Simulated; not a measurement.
C2H6GaNSi: results and run times by method

C2H6GaNSi has 11 atoms, and is taken here with a charge of +1 and with spin multiplicity 2. A run at the CCSD(T)/def2-TZVPP level (267 basis functions) finished in 27 s, on one NVIDIA H100 GPU and 2 threads of an AMD EPYC 7R13 (Zen 3).

Neighbour distances include: Ga–Si 2.39 Å, Ga–N 1.81 Å, Ga–C 1.92 Å, C–C 1.21 Å. Single points, computed with an electronic-structure code. Settings: unrestricted.

Method     Basis                       Energy (hartree)  Correlation energy (hartree)  Wall time  Hardware                                            Notes
PBE-D4     def2-TZVPP (267 functions)  −2348.00256       –                             30 s       2 threads, AMD EPYC 7R13 (Zen 3)
r²SCAN-D4  def2-TZVPP (267 functions)  −2348.49398       –                             56 s       2 threads, AMD EPYC 7R13 (Zen 3)
B3LYP-D4   def2-TZVPP (267 functions)  −2348.69554       –                             49 s       2 threads, AMD EPYC 7R13 (Zen 3)
PBE0-D4    def2-TZVPP (267 functions)  −2348.06736       –                             60 s       2 threads, AMD EPYC 7R13 (Zen 3)
ωB97M-V    def2-TZVPP (267 functions)  −2348.40620       –                             2.1 min    2 threads, AMD EPYC 7R13 (Zen 3)
B2PLYP     def2-TZVPP (267 functions)  −2347.99895       –                             2.0 min    2 threads, AMD EPYC 7R13 (Zen 3)                    17 frozen orbitals
MP2        def2-QZVPP (510 functions)  −2346.74642       −1.09294                      15 s       1 × NVIDIA H100 + 2 threads, AMD EPYC 7R13 (Zen 3)  17 frozen orbitals
CCSD(T)    def2-TZVPP (267 functions)  −2346.48351       −0.88491                      27 s       1 × NVIDIA H100 + 2 threads, AMD EPYC 7R13 (Zen 3)  17 frozen orbitals

No ratio to PBE-D4/def2-TZVPP is drawn for the higher levels, because of different hardware or settings or searches for a lower state.

The CCSD(T)/def2-TZVPP run was launched with:
    dft run in.yaml --threads 2 --pin off --events-out ev --progress --plain --max-ram 22528MiB --backend cuda --devices 0, --max-vram 18GiB

Times are wall-clock times, each measured once on a shared host, where other jobs can slow it. Other jobs may have used the GPU too. The times of the program are those of a development build of December 2026. Unless noted, its times include a search for a lower state from other starts. Results belong to these settings; their convergence is not shown here.
